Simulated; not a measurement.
How long does SC-NEVPT2 take for COTi?

COTi has 3 atoms, and is taken here with a charge of +1 and with spin multiplicity 6, which need not be its ground state. A run at the SC-NEVPT2(13,11)/def2-SVP level (59 basis functions) took 99 s, on 1 thread of an Arm Neoverse V2. Every run below took under five minutes.

Neighbour distances: Ti–C 2.02 Å, C–O 1.15 Å. Single points, run with an electronic-structure code. Settings: def2-TZVPP (126 functions); unrestricted.

Method   Energy (hartree)  Correlation energy (hartree)  Wall time  Hardware                                            Notes
PBE      −961.95204        –                             23 s       1 × NVIDIA H100 + 2 threads, AMD EPYC 7R13 (Zen 3)
r²SCAN   −962.21382        –                             14 s       1 × NVIDIA H100 + 2 threads, AMD EPYC 7R13 (Zen 3)
HF       −960.75602        –                             60 s       1 thread, AMD EPYC 7R13 (Zen 3)
B3LYP    −962.29590        –                             7.0 s      1 × NVIDIA H100 + 2 threads, AMD EPYC 7R13 (Zen 3)
PBE0     −961.96021        –                             7.0 s      1 × NVIDIA H100 + 2 threads, AMD EPYC 7R13 (Zen 3)
ωB97M-V  −962.18352        –                             15 s       1 × NVIDIA H100 + 2 threads, AMD EPYC 7R13 (Zen 3)
B2PLYP   −961.92469        –                             14 s       1 × NVIDIA H100 + 2 threads, AMD EPYC 7R13 (Zen 3)  11 frozen orbitals
RPA@PBE  −961.36051        −0.70764                      18 s       1 × NVIDIA H100 + 2 threads, AMD EPYC 7R13 (Zen 3)  11 frozen orbitals

No ratio to PBE is drawn for the higher levels, because of searches for a lower state. A busy host probably lengthened several of these runs.

Another geometry was used too. Neighbour distances: Ti–C 2.10 Å, C–O 1.13 Å. Single points, run with an electronic-structure code. Settings: def2-SVP (59 functions). Each run used 1 thread of an Arm Neoverse V2.

Method            Energy (hartree)  Correlation energy (hartree)  Wall time  Notes
PBE               −961.69971        –                             18 s       unrestricted
MP2               −960.86744        −0.38202                      29 s       7 frozen orbitals; restricted open-shell
SC-NEVPT2(13,11)  −960.74599        –                             99 s       frozen core; restricted open-shell

No ratio to PBE is drawn for MP2 or SC-NEVPT2(13,11), since the runs differ in settings.

The SC-NEVPT2(13,11)/def2-SVP run was launched with:
    dft run in.yaml --threads 1 --pin off --events-out ev --progress --plain --max-ram 2393MiB

Each time is the wall time of a single run on a shared host, where other jobs can slow it. Other jobs may have used the GPU too. The program was a development build of December 2026, and later builds may differ in speed. Unless noted, its times include a search for a lower state from other starts. Results belong to these settings; their convergence is not shown here.
